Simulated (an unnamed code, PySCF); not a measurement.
C3H3ClF2O: results and run times by method

C3H3ClF2O (SMILES O=C(Cl)C(F)CF) has 10 atoms, and is taken here as neutral and with spin multiplicity 1. A run at the CCSD(T)/def2-SVP level (117 basis functions) needed 23 s in the unnamed code, on 2 threads of an Intel Xeon at 2.7 GHz.

Neighbour distances include: C–Cl 1.78 Å, C–F 1.37 Å, C–O 1.19 Å, C–C 1.52 to 1.54 Å. Single points, run with the unnamed code. Each one ran with 2 threads of an Intel Xeon at 2.7 GHz.

Method   Basis                       Energy (hartree)  Correlation energy (hartree)  Wall time  Notes
MP2      def2-TZVPP (270 functions)  −850.14875        −1.39830                      11 s       11 frozen orbitals
CCSD(T)  def2-SVP (117 functions)    −849.26785        −1.15037                      23 s       11 frozen orbitals

No ratio is drawn from the two times, since the runs differ in settings.

Another geometry was used too. Neighbour distances include: C–Cl 1.74 Å, C–F 1.35 to 1.37 Å, C–O 1.19 Å, C–C 1.49 to 1.57 Å. TDDFT calculation with polarisability, run with PySCF 2.14.0 (with in-house routines). Settings: def2-SVPD (180 functions); density fitting; B3LYP (5 singlets and 2 triplets). Result: lowest singlet excitation 4.63 eV, HOMO–LUMO gap 6.34 eV.

Another geometry was used too. Neighbour distances include: C–Cl 1.73 Å, C–F 1.36 Å, C–O 1.19 Å, C–C 1.53 to 1.54 Å. Single point, run with the unnamed code. Settings: def2-SVP (117 functions); no search from other starts. r²SCAN-D4 took 2.1 s on 2 threads of an Intel Xeon at 2.7 GHz. Result: energy −850.56094 hartree.

The CCSD(T)/def2-SVP run was launched with:
    dft run input.yaml --threads 2 --pin off --max-ram 4350MiB --events-out events.jsonl --progress --plain --runs-dir runs

Times are wall-clock times, each measured once on a host shared with other jobs, which makes it rough. The unnamed code was a development build of December 2026, and later builds may differ in speed. Unless noted, its times include a search for a lower state from other starts. Results belong to these settings; their convergence is not shown here.
